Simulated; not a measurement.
# How long does HSE06 take for CuSi23O48?

The system is a supercell of composition CuSi23O48 with a charge of +1 per cell. A run at the HSE06 level (72 atoms, 1×1×1 shifted k mesh) took 20 s, on one NVIDIA GB200 GPU and 8 threads of an Arm Neoverse V2.

Cell: 72 atoms, edges of 8.389, 8.389 and 8.036 Å, angles of 90°, 7.85 Å³ per atom. Single point with forces, populations and analysis of states, computed with an electronic-structure code. Settings: plane waves to 420 eV with PAW; a 1×1×1 shifted k mesh; spin-polarised; symmetry off. HSE06 took 20 s on one NVIDIA GB200 GPU and 8 threads of an Arm Neoverse V2. Result: gap 0.50 eV, largest force 0.468 eV/Å, net moment 2.00 μB.

At one k point in this cell, the results of HSE06 may be off.

Another structure of this composition, at the start: 72 atoms, edges of 9.902, 9.902 and 10.886 Å, angles of 90°, 90° and 120°, 12.84 Å³ per atom. Relaxation of the atoms, run with an electronic-structure code. Further output: populations. Settings: plane waves to 420 eV with PAW; a 1×1×1 shifted k mesh; no spin polarisation; symmetry off. PBEsol took 8.0 s on one NVIDIA GB200 GPU and 8 threads of an Arm Neoverse V2. Result: gap 0.15 eV.

The HSE06 run was launched with `dft run in.yaml --threads 8 --pin off --max-ram 118750MiB --runs-dir r --events-out ev --progress --plain --backend cuda --devices 0, --max-vram 170GiB`.

Each time is the wall time of a single run on a shared host, where other jobs can slow it. Other jobs may have used the GPU too. The times of the program are those of a development build of December 2026. With spin, its times can include a search for a lower state. Gaps lie between the cell's highest filled and lowest empty level on the k mesh. The 1×1×1 mesh is coarse, and a denser one would cost more. The results hold for the settings shown, and need not be converged.
